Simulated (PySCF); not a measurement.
# Timings for GaH2OBr: RPA@PBE and G₀W₀@PBE0

The system is GaH2OBr in a periodic box. A run at the G₀W₀@PBE0 level (5 atoms, 1×1×1 k mesh) finished in 17 s in PySCF, on 2 threads of an Arm Neoverse V1, building on an earlier run. Every run below took under a minute.

Cell: 5 atoms, edges of 12.000, 13.000 and 11.000 Å, angles of 90°. Single points, run with PySCF 2.14.0. Settings: Gaussian basis def2-svp (all-electron); a 1×1×1 k mesh; no spin polarisation; integrals read from an earlier run. Each run used 2 threads of an Arm Neoverse V1.

| Method | Gap (eV) | Correlation energy (eV/atom) | Wall time | Notes |
| --- | --- | --- | --- | --- |
| RPA@PBE | – | −4.879 | 27 s | 19 frozen bands; time includes a second solve with a finite-size correction |
| G₀W₀@PBE0 | 10.69 | – | 17 s | 19 frozen bands |

No ratio is drawn from the two times, because of a start from an earlier run. The 10.69 eV of G₀W₀@PBE0 is a quasiparticle gap; its starting point has 7.25 eV.

The G₀W₀@PBE0 run was launched with `OMP_NUM_THREADS=2 python -u run.py > log`.

Each time is the wall time of a single run on a host shared with other jobs, which makes it rough. Gaps lie between the cell's highest filled and lowest empty level on the k mesh. Results belong to these settings; their convergence is not shown here.
